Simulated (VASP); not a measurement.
What PBE and r²SCAN cost for GaC

The system is a crystal of composition GaC. A relaxation of cell and atoms at the r²SCAN level (4 atoms, 6×6×4 k mesh) needed 9.5 min in VASP, with 1 MPI rank on an Intel Xeon 6975P-C (Granite Rapids). Every run below took under ten minutes.

Starting cell: 4 atoms, space group P6_3mc, edges of 3.417, 3.417 and 5.472 Å, angles of 90°, 90° and 120°, 13.83 Å³ per atom. Relaxations of cell and atoms, run with VASP 6.6.1. Settings: plane waves to 600 eV with PAW (C, Ga_d); a 6×6×4 k mesh; no spin polarisation. Hardware for each run: 1 MPI rank on an Intel Xeon 6975P-C (Granite Rapids).

Method  Relaxed volume (Å³/atom)  Gap (eV)  Wall time
PBE     12.94                     none      2.1 min
r²SCAN  12.62                     none      9.5 min

No cost ratio is given, since the runs differ in settings. The cell relaxes to 12.62 Å³ per atom with r²SCAN, against 12.94 with PBE. The time of r²SCAN includes a first step with PBE, which took 12 s.

Each step of the r²SCAN run was launched with:
    mpirun -np 1 vasp_std > vasp.out

Times are wall-clock times, each measured once on a host shared with other jobs, which makes it rough. The results hold for the settings shown, and need not be converged.
